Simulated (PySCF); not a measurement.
# How long does PBE0 take for C3H7FSi?

C3H7FSi has 12 atoms, and is taken here as neutral and with spin multiplicity 1. An NMR calculation at the PBE0/pcSseg-1 level (127 basis functions) took 8.1 s in PySCF, on 1 thread of an Arm Neoverse V2.

Neighbour distances include: Si–C 1.78 to 1.94 Å, C–F 1.29 Å, C–C 1.42 to 1.52 Å, Si–H 1.51 to 1.69 Å. No bond of normal length joins C3H6FSi and H, which come within 1.34 Å. TDDFT calculation with polarisability, computed with PySCF 2.14.0 (with in-house routines). Settings: def2-SVPD (163 functions); density fitting. CAM-B3LYP (5 singlets and 2 triplets) took 13 s on 1 thread of an Arm Neoverse V2. Result: lowest singlet excitation 5.35 eV, HOMO–LUMO gap 8.68 eV.

The geometry is the same as above. NMR calculation with field gradients, run with PySCF 2.14.0 (with in-house routines). Settings: pcSseg-1 (127 functions); density fitting. PBE0 took 8.1 s on 1 thread of an Arm Neoverse V2. Result: mean C shielding 129.1 ppm, mean H shielding 26.61 ppm, HOMO–LUMO gap 6.49 eV.

Each time is the wall time of a single run on a host shared with other jobs, which makes it rough. Results belong to these settings; their convergence is not shown here.
